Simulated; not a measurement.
What PBEsol and HSE06 cost for LiCu32Cl32

The system is a supercell of composition LiCu32Cl32 with a charge of +1 per cell. A run at the HSE06 level (65 atoms, 1×1×1 shifted k mesh) finished in 30 s, on one NVIDIA GB200 GPU and 8 threads of an Arm Neoverse V2. Every run below took under a minute.

Cell: 65 atoms, edges of 10.579 Å, angles of 90°, 18.22 Å³ per atom. Single point with forces, populations and analysis of states, computed with an electronic-structure code. Settings: plane waves to 420 eV with PAW; a 1×1×1 shifted k mesh; no spin polarisation; symmetry off. HSE06 took 30 s on one NVIDIA GB200 GPU and 8 threads of an Arm Neoverse V2. Result: gap 2.95 eV, largest force 0.418 eV/Å.

Starting cell: 65 atoms, edges of 10.579 Å, angles of 90°, 18.22 Å³ per atom. Its atoms' positions may differ from those above. Relaxation of the atoms, computed with an electronic-structure code. Further output: populations. Settings: plane waves to 420 eV with PAW; a 1×1×1 shifted k mesh; no spin polarisation; symmetry off. PBEsol took 44 s on one NVIDIA GB200 GPU and 8 threads of an Arm Neoverse V2. Result: gap 1.46 eV.

The HSE06 run was launched with:
    dft run in.yaml --threads 8 --pin off --max-ram 118750MiB --runs-dir r --events-out ev --progress --plain --backend cuda --devices 0, --max-vram 170GiB

Each time is the wall time of a single run on a host shared with other jobs, which makes it rough. Other jobs may have used the GPU too. The times of the program are those of a development build of December 2026. Gaps lie between the cell's highest filled and lowest empty level on the k mesh. Results belong to these settings; their convergence is not shown here.
